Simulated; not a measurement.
# The cost of calculations on C2H8BSi

C2H8BSi (SMILES CBC[SiH2+]) has 12 atoms, and is taken here with a charge of +1 and with spin multiplicity 1. A run at the r²SCAN-D4/def2-SVP level (100 basis functions) finished in 1.8 s, on 2 threads of an Arm Neoverse V2. Every run below took under ten seconds.

Neighbour distances include: Si–C 1.85 Å, B–C 1.54 to 1.62 Å, Si–H 1.46 Å, C–H 1.09 to 1.10 Å. Single points, computed with an electronic-structure code. Each run used 2 threads of an Arm Neoverse V2.

| Method | Basis | Energy (hartree) | Wall time | Notes |
| --- | --- | --- | --- | --- |
| r²SCAN-D4 | def2-SVP (100 functions) | −394.78000 | 1.8 s | no search from other starts |
| HF | STO-3G (32 functions) | −389.24575 | 0.12 s |  |

No ratio is drawn from the two times, since the runs differ in settings.

The r²SCAN-D4/def2-SVP run was launched with `dft run input.yaml --threads 2 --pin off --max-ram 4350MiB --events-out events.jsonl --progress --plain --runs-dir runs`.

Each time is the wall time of a single run on a shared host, where other jobs can slow it. The program was a development build of December 2026, and later builds may differ in speed. Unless noted, its times include a search for a lower state from other starts. Results belong to these settings; their convergence is not shown here.
